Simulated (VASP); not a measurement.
# TmBi: results and run times by method

The system is a crystal of composition TmBi. A run at the r²SCAN level (2 atoms, 10×10×10 k mesh) needed 9.6 min in VASP, with 1 MPI rank on an Intel Xeon 6975P-C (Granite Rapids). Every run below took under ten minutes.

Cell: 2 atoms, space group Fm-3m, edges of 4.521 Å, angles of 60°, 32.67 Å³ per atom. Single points with populations, computed with VASP 6.6.1. Settings: plane waves to 520 eV with PAW (Bi_d, Tm); a 10×10×10 k mesh; spin-polarised.

| Method | Gap (eV) | Pressure (GPa) | Net moment (μB) | Wall time | Hardware | Notes |
| --- | --- | --- | --- | --- | --- | --- |
| PBE | none | −0.1 | 1.50 | 7.6 min | 1 MPI rank, Intel Xeon Platinum 8488C (Sapphire Rapids) | also field gradients |
| PBEsol | none | −2.4 | 1.49 | 3.1 min | 1 MPI rank, Intel Xeon 6975P-C (Granite Rapids) | also fields on a grid |
| r²SCAN | none | −1.3 | 1.65 | 9.6 min | 1 MPI rank, Intel Xeon 6975P-C (Granite Rapids) | also field gradients |

No ratio to PBE is drawn for r²SCAN, since the runs differ in hardware. The time of r²SCAN includes a first step with PBE, which took 1.9 min. A busy host probably lengthened the run of PBE.

Each step of the r²SCAN run was launched with `mpirun -np 1 vasp_std > vasp.out`.

Times are wall-clock times, each measured once on a shared host, where other jobs can slow it. Some runs may not have reached the lowest state. The results hold for the settings shown, and need not be converged.
